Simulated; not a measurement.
WCl3F3: results and run times by method

WCl3F3 (SMILES [F][W]([F])([F])([Cl])([Cl])[Cl]) has 7 atoms, and is taken here as neutral and with spin multiplicity 3, which need not be its ground state. A run at the CCSD(T)/def2-SVP level (128 basis functions) needed 5.7 min, on 2 threads of an Arm Neoverse V2. Every run below took under ten minutes.

Neighbour distances: W–Cl 2.27 to 2.48 Å, W–F 1.85 to 1.86 Å. Single points, computed with an electronic-structure code. Settings: unrestricted; core potential. Hardware for each run: 2 threads of an Arm Neoverse V2.

Method   Basis                       Energy (hartree)  Correlation energy (hartree)  Wall time  Notes
MP2      def2-TZVPP (275 functions)  −1745.31826       −1.77599                      2.8 min    18 frozen orbitals
CCSD(T)  def2-SVP (128 functions)    −1743.98826       −1.33867                      5.7 min    18 frozen orbitals

No cost ratio is given, since the runs differ in settings.

Another geometry was used too. Neighbour distances: W–Cl 2.28 to 2.29 Å, W–F 1.85 to 1.86 Å. Single point, run with an electronic-structure code. Settings: def2-SVPD (185 functions); unrestricted; core potential. PBE0 took 33 s on 2 threads of an Arm Neoverse V2. Result: energy −1745.99959 hartree.

The CCSD(T)/def2-SVP run was launched with:
    dft run input.yaml --threads 2 --pin off --max-ram 6090MiB --events-out events.jsonl --progress --plain --runs-dir runs

Times are wall-clock times, each measured once on a shared host, where other jobs can slow it. The program was a development build of December 2026, and later builds may differ in speed. Unless noted, its times include a search for a lower state from other starts. The results hold for the settings shown, and need not be converged.
